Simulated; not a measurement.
# C3H8Ge2O: results and run times by method

C3H8Ge2O (SMILES C=[C]1[CH2][GeH2][O][GeH2]1) has 14 atoms, and is taken here as neutral and with spin multiplicity 1. A run at the CCSD(T)/def2-SVP level (160 basis functions) took 16 s, on 4 threads of an Intel Xeon 6975P-C (Granite Rapids). Every run below took under a minute.

Neighbour distances include: Ge–O 1.80 Å, Ge–C 1.97 to 1.99 Å, C–C 1.34 to 1.51 Å, Ge–H 1.54 Å. Single points, run with an electronic-structure code. Hardware for each run: 4 threads of an Intel Xeon 6975P-C (Granite Rapids).

| Method | Basis | Energy (hartree) | Correlation energy (hartree) | Wall time | Notes |
| --- | --- | --- | --- | --- | --- |
| MP2 | def2-TZVPP (332 functions) | −4345.19148 | −1.24072 | 7.2 s | 22 frozen orbitals |
| CCSD(T) | def2-SVP (160 functions) | −4344.31684 | −1.12143 | 16 s | 22 frozen orbitals |

No ratio is drawn from the two times, since the runs differ in settings.

The CCSD(T)/def2-SVP run was launched with `dft run input.yaml --threads 4 --pin off --max-ram 7830MiB --events-out events.jsonl --progress --plain --runs-dir runs`.

Times are wall-clock times, each measured once on a shared host, where other jobs can slow it. The program was a development build of December 2026, and later builds may differ in speed. Unless noted, its times include a search for a lower state from other starts. Results belong to these settings; their convergence is not shown here.
